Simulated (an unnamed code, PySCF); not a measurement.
# C3H9BS at 6 levels of theory: results, times and hardware

C3H9BS (SMILES CSB(C)C) has 14 atoms, and is taken here as neutral and with spin multiplicity 1.

Neighbour distances: C–S 1.81 Å, B–S 1.79 Å, B–C 1.57 Å, C–H 1.09 to 1.10 Å. Single points with forces, run with PySCF 2.14.0. Hardware for each run: 1 thread of an Intel Xeon at 2.7 GHz.

| Method | Basis | Energy (hartree) | HOMO–LUMO gap (eV) | Dipole (D) | Wall time |
| --- | --- | --- | --- | --- | --- |
| r²SCAN | 6-31G* (92 functions) | −542.67098 | 5.63 | 1.66 | 74 s |
| HF | def2-SVP (119 functions) | −540.87539 | 13.55 | 1.61 | 19 s |
| B3LYP | 6-31G* (92 functions) | −542.82285 | 6.78 | 1.59 | 59 s |
| PBE0 | def2-SVP (119 functions) | −542.27082 | 7.15 | 1.51 | 67 s |

At the same numerical settings on the same kind of machine, B3LYP/6-31G* took about 0.80 times as long as r²SCAN/6-31G*. A ratio under one can come from fewer iterations or a quieter host. No ratio to r²SCAN/6-31G* is drawn for PBE0/def2-SVP, since the runs differ in settings.

Another geometry was used too. Neighbour distances: C–S 1.83 Å, B–S 1.80 Å, B–C 1.58 Å, C–H 1.10 to 1.11 Å. Single points, run with the unnamed code. Each run used 2 threads of an Intel Xeon at 2.7 GHz.

| Method | Basis | Energy (hartree) | Correlation energy (hartree) | Notes |
| --- | --- | --- | --- | --- |
| MP2 | def2-TZVPP (292 functions) | −541.98125 | −0.81328 | 9 frozen orbitals |
| CCSD(T) | def2-SVP (119 functions) | −541.61967 | −0.74450 | 9 frozen orbitals |

The CCSD(T)/def2-SVP run was launched with `dft run input.yaml --threads 2 --pin off --max-ram 4350MiB --events-out events.jsonl --progress --plain --runs-dir runs`.

Each time is the wall time of a single run on a shared host, where other jobs can slow it. Results belong to these settings; their convergence is not shown here.
